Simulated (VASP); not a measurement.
# Timings for SiF3: PBE, r²SCAN and more

The system is a periodic cell of composition SiF3. A run at the r²SCAN level (4 atoms, 1×1×1 k mesh) took 31 min in VASP, with 1 MPI rank on an Intel Xeon (Emerald Rapids).

Starting cell: 4 atoms, edges of 15.000, 15.500 and 16.000 Å, angles of 90°. Relaxations of the atoms, run with VASP 6.6.1. Further output: populations. Settings: plane waves to 520 eV with PAW (F, Si); a 1×1×1 k mesh; spin-polarised; symmetry off. Each run used 1 MPI rank on an AMD EPYC (Zen 5).

| Method | Gap (eV) | Net moment (μB) | Wall time |
| --- | --- | --- | --- |
| PBE-D3(BJ) | 2.13 | 1.00 | 70 min |
| PBEsol | 2.11 | 1.00 | 87 min |

No cost ratio is given, because of possibly different numbers of steps.

Cell: 4 atoms, edges of 15.000, 15.500 and 16.000 Å, angles of 90°. Its atoms' positions may differ from those above. Single point with forces, stress, populations and fields on a grid, run with VASP 6.6.1. Settings: plane waves to 580 eV with PAW (F, Si); a 1×1×1 k mesh; spin-polarised; symmetry off. r²SCAN took 31 min with 1 MPI rank on an Intel Xeon (Emerald Rapids). Result: gap 3.09 eV, largest force 0.276 eV/Å, net moment 1.00 μB.

The time of r²SCAN includes a first step with PBE, which took 11 min.

Each step of the r²SCAN run was launched with `mpirun -np 1 vasp_gam > vasp.out`.

Each time is the wall time of a single run on a host shared with other jobs, which makes it rough. Gaps lie between the cell's highest filled and lowest empty level on the k mesh. The results hold for the settings shown, and need not be converged.
